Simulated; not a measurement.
# How long does r²SCAN take for C5H10NO?

C5H10NO (SMILES C[N+](C)=CCC=O) has 17 atoms, and is taken here with a charge of +1 and with spin multiplicity 1. A run at the r²SCAN-D4/def2-SVP level (148 basis functions) took 1.9 s, on 4 threads of an Arm Neoverse V1. Every run below took under ten seconds.

Neighbour distances: C–O 1.19 Å, C–N 1.28 to 1.44 Å, C–C 1.47 to 1.54 Å, C–H 1.08 to 1.10 Å. Single points, computed with an electronic-structure code. Each one ran with 4 threads of an Arm Neoverse V1.
- r²SCAN-D4 (def2-SVP, 148 functions; no search from other starts): 1.9 s; energy −325.82496 hartree
- HF (STO-3G, 45 functions): 0.20 s; energy −320.22565 hartree

No ratio is drawn from the two times, since the runs differ in settings.

The r²SCAN-D4/def2-SVP run was launched with `dft run input.yaml --threads 4 --pin off --max-ram 7830MiB --events-out events.jsonl --progress --plain --runs-dir runs`.

Times are wall-clock times, each measured once on a host shared with other jobs, which makes it rough. The times of the program are those of a development build of December 2026. Unless noted, its times include a search for a lower state from other starts. The results hold for the settings shown, and need not be converged.
